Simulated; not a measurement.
# Timings for C2H4B: PBE, CCSD(T) and more

C2H4B has 7 atoms, and is taken here as neutral and with spin multiplicity 2. A run at the CCSD(T)/def2-TZVPP level (149 basis functions) needed 35 s, on 2 threads of an Arm Neoverse V2. Every run below took under a minute.

Neighbour distances: B–C 1.43 Å, C–H 1.08 Å. Single points, computed with an electronic-structure code. Settings: def2-TZVPP (149 functions); unrestricted. Hardware for each run: 2 threads of an Arm Neoverse V2.
- PBE-D4: 1.3 s; energy −103.25780 hartree
- r²SCAN-D4: 2.8 s; energy −103.34465 hartree
- B3LYP-D4: 1.6 s; energy −103.42724 hartree
- PBE0-D4: 1.6 s; energy −103.27245 hartree
- ωB97M-V: 6.0 s; energy −103.34689 hartree
- CCSD(T) (3 frozen orbitals): 35 s; energy −103.15275 hartree, correlation energy −0.44749 hartree

No ratio to PBE-D4 is drawn for the higher levels, because of different settings or searches for a lower state. ⟨S²⟩ of the unrestricted determinant reaches 0.91, against 0.75 for a pure spin state.

The CCSD(T) run was launched with `dft run in.yaml --threads 2 --pin off --events-out ev --progress --plain --max-ram 4352MiB`.

Times are wall-clock times, each measured once on a host shared with other jobs, which makes it rough. The program was a development build of December 2026, and later builds may differ in speed. Unless noted, its times include a search for a lower state from other starts. The results hold for the settings shown, and need not be converged.
